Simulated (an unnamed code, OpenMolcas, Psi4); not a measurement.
# The cost of calculations on AlF3

AlF3 has 4 atoms, and is taken here as neutral and with spin multiplicity 3, which need not be its ground state. A run at the CCSD(T)/def2-TZVPP level (135 basis functions) took 75 s in the unnamed code, on 4 threads of an Arm Neoverse N1, building on an earlier run.

Neighbour distances: Al–F 1.67 to 1.82 Å. Single points, run with the unnamed code. Settings: unrestricted; no search from other starts; started from an earlier run. Hardware for each run: 4 threads of an Arm Neoverse N1.

| Method | Basis | Energy (hartree) | Correlation energy (hartree) | Wall time | Notes |
| --- | --- | --- | --- | --- | --- |
| PBE-D4 | def2-TZVP (130 functions) | −541.71512 | – | 2.4 s |  |
| r²SCAN-D4 | def2-TZVP (130 functions) | −541.98258 | – | 4.5 s |  |
| HF | def2-TZVP (130 functions) | −540.39724 | – | 2.5 s |  |
| BHLYP-D4 | def2-TZVP (130 functions) | −542.00765 | – | 3.5 s |  |
| PBE0-D4 | def2-TZVP (130 functions) | −541.71910 | – | 2.5 s |  |
| ωB97X-V | def2-TZVP (130 functions) | −541.96452 | – | 9.0 s |  |
| MP2 | def2-TZVP (130 functions) | −541.17194 | −0.77470 | 2.2 s | 8 frozen orbitals |
| RPA@PBE | def2-TZVP (130 functions) | −541.57418 | −1.25230 | 3.4 s | 8 frozen orbitals |
| CCSD(T) | def2-TZVPP (135 functions) | −541.22278 | −0.82526 | 75 s | 8 frozen orbitals |

No ratio to PBE-D4/def2-TZVP is drawn for the higher levels, because of different settings or a start from an earlier run. The T1 diagnostic reaches 0.059, so coupled cluster is less dependable here than usual.

Another geometry was used too. Neighbour distances: Al–F 1.63 Å. Single points, computed with Psi4 1.11. Settings: 6-311+G** (96 functions); unrestricted. Each one ran with 1 thread of an Intel Xeon at 2.5 GHz (Skylake/Cascade Lake).

| Method | Energy (hartree) | Correlation energy (hartree) | Notes |
| --- | --- | --- | --- |
| PBE | −541.59145 | – | also forces |
| TPSS | −542.03504 | – | also forces |
| HF | −540.17454 | – |  |
| HSE06 | −541.62019 | – | also forces |
| DSD-PBEP86 | −541.23315 | – | 8 frozen orbitals; density fitting for correlation |
| MP2 | −540.89195 | −0.71741 | 8 frozen orbitals |
| MP3 | −540.86820 | −0.69366 | 8 frozen orbitals |
| CCSD(T) | −540.91319 | −0.73865 | 8 frozen orbitals |

MP2 gives 97 % of the correlation energy of CCSD(T).

The geometry is the same as just above. Single points, run with OpenMolcas 26.06. Settings: 6-311+G** (96 functions); unrestricted. Each one ran with 1 thread of an Arm Neoverse V1.

| Method | Energy (hartree) |
| --- | --- |
| PBE | −541.59145 |
| r²SCAN | −541.84799 |
| HF | −540.17454 |
| B3LYP | −542.00714 |

The CCSD(T)/def2-TZVPP run was launched with `dft run in.yaml --threads 4 --pin off --events-out ev --progress --plain --max-ram 3916MiB`.

Each time is the wall time of a single run on a host shared with other jobs, which makes it rough. The unnamed code was a development build of December 2026, and later builds may differ in speed. Results belong to these settings; their convergence is not shown here.
